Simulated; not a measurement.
CH6AlBGe at 2 levels of theory: results, times and hardware

CH6AlBGe has 10 atoms, and is taken here as neutral and with spin multiplicity 1. A run at the r²SCAN-D4/def2-SVP level (108 basis functions) finished in 1.2 s, on 2 threads of an Intel Xeon 6975P-C (Granite Rapids). Every run below took under ten seconds.

Neighbour distances include: Al–Ge 2.77 Å, Ge–C 2.06 Å, Al–B 2.03 Å, B–C 1.55 Å. Single points, computed with an electronic-structure code. Each one ran with 2 threads of an Intel Xeon 6975P-C (Granite Rapids).

Method     Basis                     Energy (hartree)  HOMO–LUMO gap (eV)  Wall time  Notes
r²SCAN-D4  def2-SVP (108 functions)  −2385.47176       3.13                1.2 s      no search from other starts
HF         STO-3G (43 functions)     −2355.92431       –                   0.16 s

No ratio is drawn from the two times, since the runs differ in settings.

The r²SCAN-D4/def2-SVP run was launched with:
    dft run input.yaml --threads 2 --pin off --max-ram 4350MiB --events-out events.jsonl --progress --plain --runs-dir runs

Each time is the wall time of a single run on a host shared with other jobs, which makes it rough. The program was a development build of December 2026, and later builds may differ in speed. Unless noted, its times include a search for a lower state from other starts. Results belong to these settings; their convergence is not shown here.
